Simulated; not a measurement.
# How long does B2PLYP take for C32H26S2?

C32H26S2 (SMILES SC=Cc1ccc(C=Cc2ccc(C=Cc3ccc(C=Cc4ccc(S)cc4)cc3)cc2)cc1) has 60 atoms, and is taken here as neutral and with spin multiplicity 1. A run at the B2PLYP/6-31G level (366 basis functions) finished in 10 s, on one NVIDIA H100 GPU and 2 threads of an AMD EPYC 7R13 (Zen 3). Every run below took under a minute.

Neighbour distances: C–S 1.76 to 1.77 Å, C–C 1.36 to 1.46 Å, S–H 1.36 Å, C–H 1.10 Å. Single points, computed with an electronic-structure code. Settings: def2-SVP (614 functions); no search from other starts; density fitting; started from an earlier run. Hardware for each run: one NVIDIA H100 GPU and 2 threads of an AMD EPYC 7R13 (Zen 3).
- PBE-D4: 3.5 s; energy −2028.44728 hartree, HOMO–LUMO gap 1.65 eV
- r²SCAN-D4 (also forces): 6.0 s; energy −2029.53006 hartree, HOMO–LUMO gap 1.79 eV, dipole 2.14 D
- PBE0-D4 (also forces): 6.0 s; energy −2028.61640 hartree, HOMO–LUMO gap 2.97 eV, dipole 2.05 D

No ratio to PBE-D4 is drawn for r²SCAN-D4 or PBE0-D4, since the runs differ in settings.

Another geometry was used too. Neighbour distances: C–S 1.62 to 1.63 Å, C–C 1.25 to 1.34 Å, S–H 1.25 Å, C–H 1.01 to 1.02 Å. The geometry need not be a minimum. Single point, run with an electronic-structure code. Settings: 6-31G (366 functions); no search from other starts. B2PLYP (42 frozen orbitals) took 10 s on one NVIDIA H100 GPU and 2 threads of an AMD EPYC 7R13 (Zen 3). Result: energy −2028.20422 hartree.

The B2PLYP/6-31G run was launched with `dft run in.yaml --threads 2 --pin off --events-out ev --progress --plain --max-ram 20480MiB --backend cuda --devices 0, --max-vram 18GiB`.

Times are wall-clock times, each measured once on a host shared with other jobs, which makes it rough. Other jobs may have used the GPU too. The program was a development build of December 2026, and later builds may differ in speed. Results belong to these settings; their convergence is not shown here.
